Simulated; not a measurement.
# The cost of calculations on Al2H4OCl2

Al2H4OCl2 has 9 atoms, and is taken here as neutral and with spin multiplicity 1. A geometry optimisation at the PBE0/def2-SVP level (106 basis functions) finished in 84 s, on 2 threads of an Arm Neoverse V2. Every run below took under five minutes.

Neighbour distances at the start: Al–Cl 2.10 to 2.11 Å, Al–O 1.73 Å, Al–H 1.57 to 1.59 Å, O–H 0.99 Å. No bond of normal length joins AlHCl2 and AlH3O, which come within 1.87 Å. Geometry optimisation, computed with an electronic-structure code. Settings: def2-SVP (106 functions). PBE0 took 84 s on 2 threads of an Arm Neoverse V2. Result: energy −1482.01205 hartree, dipole 2.36 D.

Neighbour distances at the start: Al–Cl 2.09 to 2.14 Å, Al–O 1.75 Å, Al–H 1.56 to 1.58 Å, O–H 0.99 Å. No bond of normal length joins AlHCl2 and AlH3O, which come within 1.87 Å. Geometry optimisation, run with an electronic-structure code. Settings: def2-SVP (106 functions). B3LYP-D4 took 30 s on 2 threads of an Intel Xeon 6975P-C (Granite Rapids). Result: energy −1482.71375 hartree, dipole 2.37 D.

The PBE0 run was launched with `dft run input.yaml --threads 2 --pin off --max-ram 3072MiB --backend cpu --events-out ev --progress --plain --runs-dir out`.

Each time is the wall time of a single run on a host shared with other jobs, which makes it rough. The program was a development build of December 2026, and later builds may differ in speed. Unless noted, its times include a search for a lower state from other starts. The results hold for the settings shown, and need not be converged.
